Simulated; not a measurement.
# How long does CCSD(T) take for C6H7ClO?

C6H7ClO (SMILES CC(O)=C1CC=C1Cl) has 15 atoms, and is taken here as neutral and with spin multiplicity 1. A run at the CCSD(T)/def2-SVP level (151 basis functions) finished in 74 s, on 2 threads of an Intel Xeon at 2.7 GHz. Every run below took under five minutes.

Neighbour distances include: C–Cl 1.73 Å, C–O 1.37 Å, C–C 1.34 to 1.54 Å, O–H 0.97 Å. Single points, computed with an electronic-structure code. Each run used 2 threads of an Intel Xeon at 2.7 GHz.
- MP2 (def2-TZVPP, 357 functions; 12 frozen orbitals): 23 s; energy −767.08974 hartree, correlation energy −1.39711 hartree
- CCSD(T) (def2-SVP, 151 functions; 12 frozen orbitals): 74 s; energy −766.41175 hartree, correlation energy −1.22420 hartree

No cost ratio is given, since the runs differ in settings.

Another geometry was used too. Neighbour distances include: C–Cl 1.70 Å, C–O 1.36 Å, C–C 1.33 to 1.52 Å, O–H 0.96 Å. Single point, run with an electronic-structure code. Settings: def2-SVP (151 functions); no search from other starts. r²SCAN-D4 took 3.3 s on 2 threads of an Intel Xeon at 2.7 GHz. Result: energy −767.62566 hartree, HOMO–LUMO gap 3.99 eV.

The CCSD(T)/def2-SVP run was launched with `dft run input.yaml --threads 2 --pin off --max-ram 5220MiB --events-out events.jsonl --progress --plain --runs-dir runs`.

Times are wall-clock times, each measured once on a host shared with other jobs, which makes it rough. The times of the program are those of a development build of December 2026. Unless noted, its times include a search for a lower state from other starts. The results hold for the settings shown, and need not be converged.
